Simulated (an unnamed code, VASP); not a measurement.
# In2O3: results and run times by method

The system is a crystal of composition In2O3. A relaxation of cell and atoms at the r²SCAN+rVV10 level (10 atoms, 6×6×6 k mesh) finished in 32 s in the unnamed code, on 4 threads of an AMD EPYC 9R45 (Zen 5).

Starting cell: 10 atoms, space group I4/mmm, edges of 8.847 Å, angles of 147.7°, 147.7° and 46.3°, 19.67 Å³ per atom. Relaxation of cell and atoms, computed with the unnamed code. Settings: plane waves to 500 eV with PAW; a 6×6×6 k mesh; no spin polarisation. r²SCAN+rVV10 took 32 s on 4 threads of an AMD EPYC 9R45 (Zen 5). Result: relaxed volume 19.40 Å³/atom, no gap.

The cell is the same as at the start above. Single point with forces and stress, computed with VASP 6.6.1. Settings: plane waves to 600 eV with PAW (In_d, O); a 6×6×6 k mesh; no spin polarisation; PBEsol. Result: no gap, pressure 0.3 GPa, largest force 0.455 eV/Å.

The r²SCAN+rVV10 run was launched with `dft run input.yaml --threads 4 --pin off --max-ram 4608MiB --backend cpu --events-out ev --progress --plain --runs-dir out`.

Each time is the wall time of a single run on a host shared with other jobs, which makes it rough. The times of the unnamed code are those of a development build of December 2026. The results hold for the settings shown, and need not be converged.
